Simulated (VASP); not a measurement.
# The cost of calculations on Ti4Ag4N4

The system is an interface cell of composition Ti4Ag4N4. A run at the r²SCAN+rVV10 level (12 atoms, 9×9×1 k mesh) needed 69 min in VASP, with 1 MPI rank on an AMD EPYC (Zen 5).

Cell: 12 atoms, edges of 2.950, 2.950 and 26.105 Å, angles of 90°. Single point with forces, stress and fields on a grid, run with VASP 6.6.1. Settings: plane waves to 520 eV with PAW (Ag, N, Ti_sv); an 8×8×1 k mesh; no spin polarisation. LDA took 10 min with 1 MPI rank on an Intel Xeon. Result: no gap, largest force 1.500 eV/Å.

The forces show that the atoms are well away from equilibrium.

Another structure of this composition: 12 atoms, edges of 2.988, 2.988 and 26.792 Å, angles of 90°. Single point with forces and stress, computed with VASP 6.6.1. Settings: plane waves to 580 eV with PAW (Ag, N, Ti_sv); a 9×9×1 k mesh; no spin polarisation. r²SCAN+rVV10 took 69 min with 1 MPI rank on an AMD EPYC (Zen 5). Result: no gap, largest force 1.519 eV/Å.

The forces show that the atoms are well away from equilibrium. The time of r²SCAN+rVV10 includes a first step with PBE, which took 24 min.

Each step of the r²SCAN+rVV10 run was launched with `mpirun -np 1 vasp_std > vasp.out`.

Times are wall-clock times, each measured once on a shared host, where other jobs can slow it. The results hold for the settings shown, and need not be converged.
